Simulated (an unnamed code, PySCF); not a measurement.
# C3H4FN3 at 3 levels of theory: results, times and hardware

C3H4FN3 (SMILES Cc1[nH]nnc1F) has 11 atoms, and is taken here as neutral and with spin multiplicity 1.

Neighbour distances include: C–F 1.33 Å, N–N 1.28 to 1.33 Å, C–N 1.34 to 1.36 Å, C–C 1.38 to 1.48 Å. Single points, computed with the unnamed code. Hardware for each run: 2 threads of an Arm Neoverse V2.

| Method | Basis | Energy (hartree) | Wall time | Notes |
| --- | --- | --- | --- | --- |
| r²SCAN-D4 | def2-SVP (118 functions) | −380.29839 | 1.9 s | no search from other starts |
| HF | STO-3G (39 functions) | −373.75436 | 0.16 s |  |

No cost ratio is given, since the runs differ in settings.

Neighbour distances include: C–F 1.33 Å, N–N 1.28 to 1.33 Å, C–N 1.34 to 1.36 Å, C–C 1.38 to 1.48 Å. NMR calculation with field gradients and fields on a grid, computed with PySCF 2.14.0 (with in-house routines). Settings: pcSseg-1 (139 functions); density fitting; PBE0. Result: mean C shielding 87.9 ppm, mean H shielding 27.23 ppm, HOMO–LUMO gap 7.05 eV.

The r²SCAN-D4/def2-SVP run was launched with `dft run input.yaml --threads 2 --pin off --max-ram 4350MiB --events-out events.jsonl --progress --plain --runs-dir runs`.

Times are wall-clock times, each measured once on a host shared with other jobs, which makes it rough. The unnamed code was a development build of December 2026, and later builds may differ in speed. Unless noted, its times include a search for a lower state from other starts. The results hold for the settings shown, and need not be converged.
